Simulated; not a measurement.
# How long does CCSD(T) take for BSiH4O?

BSiH4O has 7 atoms, and is taken here with a charge of −1 and with spin multiplicity 1. A run at the CCSD(T)/def2-TZVPPD level (193 basis functions) finished in 23 s, on 2 threads of an Intel Xeon Platinum 8375C (Ice Lake). Every run below took under a minute.

Neighbour distances: Si–O 1.55 Å, B–Si 1.97 Å, Si–H 1.54 Å, B–H 1.21 to 1.23 Å. Single points, computed with an electronic-structure code. Settings: def2-TZVPPD (193 functions). Hardware for each run: 2 threads of an Intel Xeon Platinum 8375C (Ice Lake).

| Method | Energy (hartree) | Correlation energy (hartree) | HOMO–LUMO gap (eV) | Wall time | Notes |
| --- | --- | --- | --- | --- | --- |
| PBE-D4 | −391.81463 | – | – | 1.6 s |  |
| r²SCAN-D4 | −392.00163 | – | – | 2.6 s |  |
| B3LYP-D4 | −392.12530 | – | – | 2.3 s |  |
| PBE0-D4 | −391.84222 | – | 5.50 | 1.9 s |  |
| ωB97M-V | −392.01717 | – | – | 6.0 s |  |
| CCSD(T) | −391.43549 | −0.55631 | – | 23 s | 7 frozen orbitals |

With matching settings and hardware, r²SCAN-D4 took about 1.7 times as long as PBE-D4, ωB97M-V about 3.9 times and CCSD(T) about 15 times.

The CCSD(T) run was launched with `dft run in.yaml --threads 2 --pin off --events-out ev --progress --plain --max-ram 4352MiB`.

Times are wall-clock times, each measured once on a shared host, where other jobs can slow it. The times of the program are those of a development build of December 2026. Unless noted, its times include a search for a lower state from other starts. The results hold for the settings shown, and need not be converged.
